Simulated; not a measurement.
# The cost of calculations on In3GaP4

The system is a periodic cell of composition In3GaP4. A run at the HSE06 level (64 atoms, 1×1×1 shifted k mesh) finished in 47 s, on one NVIDIA H100 GPU and 4 threads of an AMD EPYC 7R13 (Zen 3). Every run below took under a minute.

Cell: 64 atoms, space group P1, edges of 11.533 Å, angles of 90°, 23.97 Å³ per atom. Single point with forces, populations and analysis of states, run with an electronic-structure code. Settings: plane waves to 420 eV with PAW; a 1×1×1 shifted k mesh; no spin polarisation; symmetry off. HSE06 took 47 s on one NVIDIA H100 GPU and 4 threads of an AMD EPYC 7R13 (Zen 3). Result: gap 2.53 eV, largest force 0.073 eV/Å.

Starting cell: 64 atoms, space group P1, edges of 11.536 Å, angles of 90°, 23.99 Å³ per atom. Relaxation of the atoms and part of the cell, run with an electronic-structure code. Further output: populations. Settings: plane waves to 420 eV with PAW; a 1×1×1 shifted k mesh; no spin polarisation; symmetry off. PBEsol took 9.0 s on one NVIDIA H100 GPU and 4 threads of an AMD EPYC 7R13 (Zen 3). Result: relaxed volume 23.97 Å³/atom, gap 1.62 eV.

The HSE06 run was launched with `dft run in.yaml --threads 4 --pin off --max-ram 42750MiB --runs-dir r --events-out ev --progress --plain --backend cuda --devices 0, --max-vram 37GiB`.

Times are wall-clock times, each measured once on a host shared with other jobs, which makes it rough. Other jobs may have used the GPU too. The program was a development build of December 2026, and later builds may differ in speed. Gaps are read on the k mesh, which can miss the band edges. The results hold for the settings shown, and need not be converged.
